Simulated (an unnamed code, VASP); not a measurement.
# The cost of calculations on AlB3P4

The system is a crystal of composition AlB3P4. A run at the HSE06 level (8 atoms, 4×2×4 k mesh) took 43 s in the unnamed code, on 4 threads of an Arm Neoverse V2.

Cell: 8 atoms, space group Pmm2, edges of 3.340, 6.795 and 4.825 Å, angles of 90°, 13.69 Å³ per atom. Single points with forces, stress and bands on a path, computed with the unnamed code. Settings: no spin polarisation. Each one ran with 4 threads of an Arm Neoverse V2.
- PBE (plane waves to 420 eV with PAW; 8×4×6 mesh): 7.5 s; gap 0.45 eV, pressure 1.1 GPa, largest force 0.215 eV/Å
- r²SCAN (plane waves to 500 eV with PAW; 8×4×6 mesh): 11 s; gap 0.67 eV, pressure 0.0 GPa, largest force 0.004 eV/Å
- HSE06 (plane waves to 420 eV with PAW; 4×2×4 mesh): 43 s; gap 1.19 eV, pressure −0.8 GPa, largest force 0.119 eV/Å
- PBE0 (plane waves to 420 eV with PAW; 4×2×4 mesh): 46 s; gap 1.90 eV, pressure −0.9 GPa, largest force 0.106 eV/Å

No ratio to PBE is drawn for r²SCAN, HSE06 or PBE0, since the runs differ in settings.

Starting cell: 8 atoms, space group Pmm2, edges of 3.347, 6.816 and 4.837 Å, angles of 90°, 13.79 Å³ per atom. Relaxation of cell and atoms, computed with VASP 6.6.1. Settings: plane waves to 550 eV with PAW (Al, B, P); an 8×4×6 k mesh; no spin polarisation. r²SCAN result: relaxed volume 13.65 Å³/atom, gap 0.68 eV.

The HSE06 run was launched with `dft run input.yaml --threads 4 --pin off --max-ram 6451MiB --backend cpu --events-out ev --progress --plain --runs-dir out`.

Each time is the wall time of a single run on a host shared with other jobs, which makes it rough. The times of the unnamed code are those of a development build of December 2026. Gaps are read on the k mesh, which can miss the band edges. The results hold for the settings shown, and need not be converged.
